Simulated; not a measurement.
# What revPBE and B3LYP cost for AlH2ClF

AlH2ClF has 5 atoms, and is taken here as neutral and with spin multiplicity 2. A geometry optimisation at the B3LYP-D4/def2-SVP level (60 basis functions) took 57 s, on 1 thread of an Intel Xeon 6975P-C (Granite Rapids).

Neighbour distances at the start: Al–Cl 2.20 Å, Al–H 1.57 Å. No bond of normal length joins AlH2Cl and F, which come within 2.69 Å. Geometry optimisation, computed with an electronic-structure code. Settings: def2-SVP (60 functions); unrestricted. B3LYP-D4 took 57 s on 1 thread of an Intel Xeon 6975P-C (Granite Rapids). Result: energy −803.42095 hartree, dipole 1.04 D.

Neighbour distances at the start: Al–Cl 2.14 Å, Al–H 1.58 to 1.60 Å. No bond of normal length joins AlH2Cl and F, which come within 2.10 Å. Geometry optimisation, run with an electronic-structure code. Settings: cc-pVDZ (60 functions); unrestricted. revPBE-D4 took 58 s on 1 thread of an Arm Neoverse V2. Result: energy −803.52440 hartree, dipole 2.83 D.

The B3LYP-D4/def2-SVP run was launched with `dft run input.yaml --threads 1 --pin off --max-ram 2048MiB --backend cpu --events-out ev --progress --plain --runs-dir out`.

Times are wall-clock times, each measured once on a shared host, where other jobs can slow it. The times of the program are those of a development build of December 2026. Unless noted, its times include a search for a lower state from other starts. The results hold for the settings shown, and need not be converged.
